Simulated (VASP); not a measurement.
# How long does r²SCAN take for Li?

The system is a crystal of composition Li. A run at the r²SCAN level (3 atoms, 5×5×9 k mesh) needed 3.7 min in VASP, with 1 MPI rank on an AMD EPYC 9R45 (Zen 5). Every run below took under ten minutes.

Cell: 3 atoms, space group P4/mmm, edges of 5.334, 5.334 and 2.803 Å, angles of 90°, 26.58 Å³ per atom. Single points with forces, stress and bands on a path, computed with VASP 6.6.1. Settings: plane waves to 520 eV with PAW (Li_sv); a 5×5×9 k mesh; no spin polarisation. Hardware for each run: 1 MPI rank on an AMD EPYC 9R45 (Zen 5).
- LDA: 42 s; no gap
- PBE: 45 s; no gap
- SCAN: 6.0 min; no gap
- r²SCAN: 3.7 min; no gap

At the same numerical settings on the same kind of machine, r²SCAN took about 5.0 times as long as PBE.

The r²SCAN run was launched with `mpirun -np 1 vasp_std > vasp.out`.

Each time is the wall time of a single run on a host shared with other jobs, which makes it rough. Results belong to these settings; their convergence is not shown here.
